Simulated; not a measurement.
# The cost of calculations on Li3Sn4

Li3Sn4 has 7 atoms, and is taken here with a charge of +1 and with spin multiplicity 1. A run at the CCSD(T)/def2-SVP level (131 basis functions) finished in 43 s, on 4 threads of an Arm Neoverse V2, building on an earlier run.

Neighbour distances: Sn–Sn 2.86 to 3.35 Å, Li–Sn 2.76 to 3.21 Å. Single points, run with an electronic-structure code. Settings: no search from other starts. Each one ran with 4 threads of an Arm Neoverse V2.

| Method | Basis | Energy (hartree) | Correlation energy (hartree) | HOMO–LUMO gap (eV) | Wall time | Notes |
| --- | --- | --- | --- | --- | --- | --- |
| LDA | def2-TZVP (242 functions) | −878.08345 | – | 1.11 | 1.8 s | core potential; started from an earlier run |
| PBE-D4 | def2-TZVP (242 functions) | −879.73931 | – | 1.14 | 3.9 s | core potential; started from an earlier run; also forces |
| r²SCAN-D4 | def2-TZVP (242 functions) | −880.10502 | – | 1.31 | 7.5 s | core potential; started from an earlier run |
| HF | STO-3G (123 functions) | −23875.33957 | – | 6.27 | 3.5 s |  |
| CAM-B3LYP-D4 | def2-TZVP (242 functions) | −879.65305 | – | 4.07 | 8.0 s | core potential; started from an earlier run |
| PBE0-D4 | def2-TZVP (242 functions) | −879.77095 | – | 2.35 | 7.5 s | core potential; started from an earlier run |
| ωB97M-V | def2-TZVP (242 functions) | −879.56291 | – | 5.44 | 23 s | core potential; started from an earlier run |
| MP2 | def2-TZVP (242 functions) | −877.16517 | −1.41999 | – | 8.5 s | 16 frozen orbitals; core potential; started from an earlier run |
| CCSD(T) | def2-SVP (131 functions) | −876.20262 | −0.49533 | – | 43 s | 16 frozen orbitals; core potential; started from an earlier run |

No ratio to PBE-D4/def2-TZVP is drawn for the higher levels, since the runs differ in settings.

The CCSD(T)/def2-SVP run was launched with `dft run in.yaml --threads 4 --pin off --events-out ev --progress --plain --max-ram 4787MiB`.

Each time is the wall time of a single run on a shared host, where other jobs can slow it. The program was a development build of December 2026, and later builds may differ in speed. The results hold for the settings shown, and need not be converged.
